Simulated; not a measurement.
# What PBEsol and r²SCAN cost for Zr2Sb

The system is a crystal of composition Zr2Sb. A relaxation of cell and atoms at the r²SCAN level (6 atoms, 6×6×10 k mesh) needed 6.8 min, on 1 thread of an Intel Xeon at 2.5 GHz (Skylake/Cascade Lake). Every run below took under ten minutes.

Starting cell: 6 atoms, space group P4_2/mnm, edges of 6.508, 6.508 and 4.078 Å, angles of 90°, 28.79 Å³ per atom. Relaxation of cell and atoms, computed with an electronic-structure code. Settings: plane waves to 500 eV with PAW; a 6×6×10 k mesh; no spin polarisation. r²SCAN took 6.8 min on 1 thread of an Intel Xeon at 2.5 GHz (Skylake/Cascade Lake). Result: relaxed volume 28.80 Å³/atom, no gap.

Starting cell: 6 atoms, space group P4_2/mnm, edges of 6.461, 6.461 and 4.022 Å, angles of 90°, 27.98 Å³ per atom. Relaxation of cell and atoms, computed with an electronic-structure code. Settings: plane waves to 420 eV with PAW; a 6×6×10 k mesh; no spin polarisation. PBEsol took 64 s on 1 thread of an Intel Xeon 6975P-C (Granite Rapids). Result: relaxed volume 28.03 Å³/atom, no gap.

The r²SCAN run was launched with `dft run input.yaml --threads 1 --pin off --max-ram 2560MiB --backend cpu --events-out ev --progress --plain --runs-dir out`.

Times are wall-clock times, each measured once on a host shared with other jobs, which makes it rough. The times of the program are those of a development build of December 2026. The results hold for the settings shown, and need not be converged.
